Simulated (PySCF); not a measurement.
# C2HF3O2 at 3 levels of theory: results, times and hardware

C2HF3O2 has 8 atoms, and is taken here with a charge of +1 and with spin multiplicity 2. A run at the ωB97X-D3(BJ)/ma-def2-TZVP level (251 basis functions) needed 32 s in PySCF, on 1 thread of an Arm Neoverse V2.

Neighbour distances: C–F 1.32 to 1.33 Å, C–O 1.19 to 1.33 Å, C–C 1.54 Å, O–H 0.97 Å. Single points, run with PySCF 2.14.0 (with in-house routines). Settings: unrestricted; density fitting. Hardware for each run: 1 thread of an Arm Neoverse V2.
- BLYP (ma-def2-TZVP, 251 functions): 35 s; energy −526.56138 hartree
- r²SCAN-D3(BJ) (def2-TZVPD, 283 functions): 98 s; energy −526.38873 hartree
- ωB97X-D3(BJ) (ma-def2-TZVP, 251 functions): 32 s; energy −526.66388 hartree

On like hardware and at like settings, ωB97X-D3(BJ)/ma-def2-TZVP took about as long as BLYP/ma-def2-TZVP. No ratio to BLYP/ma-def2-TZVP is drawn for r²SCAN-D3(BJ)/def2-TZVPD, since the runs differ in settings.

Times are wall-clock times, each measured once on a host shared with other jobs, which makes it rough. Results belong to these settings; their convergence is not shown here.
